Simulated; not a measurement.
# Timings for SiHSOF: r²SCAN, CCSD(T) and more

SiHSOF (SMILES O[Si](F)=S) has 5 atoms, and is taken here as neutral and with spin multiplicity 1. A run at the CCSD(T)/def2-TZVPP level (160 basis functions) took 30 s, on 1 thread of an Intel Xeon Platinum 8488C (Sapphire Rapids). Every run below took under a minute.

Neighbour distances: Si–S 1.93 Å, Si–F 1.60 Å, Si–O 1.64 Å, O–H 0.97 Å. Single points, run with an electronic-structure code. Hardware for each run: 1 thread of an Intel Xeon Platinum 8488C (Sapphire Rapids).
- PBE0 (def2-TZVPD, 178 functions; also forces): 4.8 s; energy −863.15640 hartree, HOMO–LUMO gap 6.14 eV, dipole 2.29 D
- CCSD(T) (def2-TZVPP, 160 functions; 12 frozen orbitals): 30 s; energy −862.40054 hartree, correlation energy −0.81090 hartree

No ratio is drawn from the two times, since the runs differ in settings.

Neighbour distances at the start: Si–S 1.97 Å, Si–F 1.61 Å, Si–O 1.60 Å, O–H 0.96 Å. Geometry optimisation, run with an electronic-structure code. Settings: def2-SVP (69 functions). r²SCAN took 41 s on 1 thread of an Intel Xeon at 2.5 GHz (Skylake/Cascade Lake). Result: energy −862.98994 hartree, dipole 2.51 D.

The CCSD(T)/def2-TZVPP run was launched with `dft run input.yaml --threads 1 --pin off --max-ram 2610MiB --events-out events.jsonl --progress --plain --runs-dir runs`.

Times are wall-clock times, each measured once on a shared host, where other jobs can slow it. The program was a development build of December 2026, and later builds may differ in speed. Unless noted, its times include a search for a lower state from other starts. Results belong to these settings; their convergence is not shown here.
